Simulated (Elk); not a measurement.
[The picture that belongs here is missing.]

The electron density of 2 systems, each on a plane through atoms (crosses mark nuclei in the plane).

Level of theory: Elk 11.2.3 (patched build), DFT, PBE, all-electron APW+lo, Dirac cores, scalar-relativistic bands.

System 1: MnO, the (010) plane of the conventional cell. Space group Fm-3m; spin-polarised.

```cif
data_structure
_symmetry_space_group_name_H-M 'P 1'
_symmetry_Int_Tables_number 1
_cell_length_a 4.4440
_cell_length_b 4.4440
_cell_length_c 4.4440
_cell_angle_alpha 90.000
_cell_angle_beta 90.000
_cell_angle_gamma 90.000
_cell_volume 87.77
loop_
_atom_site_label
_atom_site_type_symbol
_atom_site_fract_x
_atom_site_fract_y
_atom_site_fract_z
_atom_site_occupancy
Mn1 Mn 0.00000 0.00000 0.00000 1
Mn2 Mn 0.50000 0.50000 0.00000 1
Mn3 Mn 0.50000 0.00000 0.50000 1
Mn4 Mn 0.00000 0.50000 0.50000 1
O1 O 0.50000 0.00000 0.00000 1
O2 O 0.00000 0.50000 0.00000 1
O3 O 0.00000 0.00000 0.50000 1
O4 O 0.50000 0.50000 0.50000 1
```

System 2: KF, the (011) plane of the conventional cell. Space group Pm-3m.

Which map belongs to which system?

Answer. Panel A is system 1, MnO: the plane holds Mn and O. Mn–O (2.22 Å): ρ is about 0.34 e/Å³ halfway. Panel B is system 2, KF: the plane holds K and F. K–F (2.82 Å): ρ is about 0.09 e/Å³ halfway.

Timing: of two timed runs behind this (inputs of 2 atoms), the shorter took 34 s of wall time and the longer 1.9 min, on one thread of Intel Xeon 6975P-C (Granite Rapids), where recorded. Launch command: `OMP_NUM_THREADS=1 elk`. Some hosts were shared, so the times are rough.
